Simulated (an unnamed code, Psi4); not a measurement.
Na2H2O2 at 16 levels of theory: results, times and hardware

Na2H2O2 has 6 atoms, and is taken here as neutral and with spin multiplicity 1. A run at the CCSD(T)/6-31G* level (68 basis functions) finished in 2.6 s in the unnamed code, on 4 threads of an Intel Xeon at 2.7 GHz.

Neighbour distances: Na–Na 2.83 Å, Na–O 2.12 Å, O–H 0.96 Å. Single points, run with the unnamed code. Settings: no search from other starts. Each run used 4 threads of an Intel Xeon at 2.7 GHz.

Method     Basis                      Energy (hartree)  Correlation energy (hartree)  HOMO–LUMO gap (eV)  Wall time  Notes
PBE-D4     def2-TZVP (138 functions)  −476.02567        –                             3.21                1.5 s      started from an earlier run
revPBE-D4  def2-TZVP (138 functions)  −476.28749        –                             3.10                1.3 s      started from an earlier run
B97M-V     def2-TZVP (138 functions)  −476.28470        –                             3.64                4.4 s      started from an earlier run
r²SCAN-D4  def2-TZVP (138 functions)  −476.28396        –                             4.06                2.7 s      started from an earlier run; also forces
HF         STO-3G (30 functions)      −468.54587        –                             17.08               0.20 s
HSE06-D4   def2-TZVP (138 functions)  −476.03177        –                             4.61                1.9 s      started from an earlier run
PBE0-D4    def2-TZVP (138 functions)  −476.04902        –                             5.31                2.3 s      started from an earlier run
ωB97M-V    def2-TZVP (138 functions)  −476.34026        –                             8.35                4.3 s      started from an earlier run
B2PLYP     def2-TZVP (138 functions)  −476.18496        –                             –                   3.3 s      4 frozen orbitals; started from an earlier run
MP2        def2-TZVP (138 functions)  −475.62135        −0.85923                      –                   1.6 s      4 frozen orbitals; started from an earlier run
RPA@PBE    def2-TZVP (138 functions)  −476.00586        −1.27764                      –                   2.7 s      4 frozen orbitals; started from an earlier run
CCSD(T)    6-31G* (68 functions)      −475.07575        −0.42040                      –                   2.6 s      4 frozen orbitals

No ratio to PBE-D4/def2-TZVP is drawn for the higher levels, because of different settings or a start from an earlier run.

Another geometry was used too. Neighbour distances: Na–Na 2.79 Å, Na–O 2.02 to 2.03 Å, O–H 0.96 Å. Single points, computed with Psi4 1.11.

Method  Basis                       Energy (hartree)  Correlation energy (hartree)  HOMO–LUMO gap (eV)  Dipole (D)  Hardware                                               Notes
BP86    def2-TZVP (138 functions)   −476.42266        –                             3.62                0.02        1 thread, Intel Xeon 6975P-C (Granite Rapids)
MS2     def2-TZVPD (168 functions)  −476.92080        –                             3.82                0.01        1 thread, Intel Xeon 6975P-C (Granite Rapids)          sfX2C; density fitting
HF      def2-SVPD (98 functions)    −474.47379        –                             10.65               0.02        1 thread, Intel Xeon Platinum 8488C (Sapphire Rapids)  also forces
B3LYP   6-31G* (72 functions)       −476.32670        –                             4.43                0.02        1 thread, Intel Xeon 6975P-C (Granite Rapids)          Cartesian functions; also forces
B2PLYP  6-311+G** (116 functions)   −476.10928        –                             –                   –           1 thread, AMD EPYC 7B13 (Zen 3)                        4 frozen orbitals; density fitting for correlation
MP2     def2-SVPD (98 functions)    −474.93436        −0.46057                      –                   –           1 thread, Intel Xeon Platinum 8488C (Sapphire Rapids)  4 frozen orbitals
CCSD    def2-SVPD (98 functions)    −474.93941        −0.46562                      –                   –           1 thread, Intel Xeon Platinum 8488C (Sapphire Rapids)  4 frozen orbitals

MP2/def2-SVPD gives 99 % of the correlation energy of CCSD/def2-SVPD.

The CCSD(T)/6-31G* run was launched with:
    dft run in.yaml --threads 4 --pin off --events-out ev --progress --plain --max-ram 3916MiB

Times are wall-clock times, each measured once on a shared host, where other jobs can slow it. The unnamed code was a development build of December 2026, and later builds may differ in speed. Results belong to these settings; their convergence is not shown here.
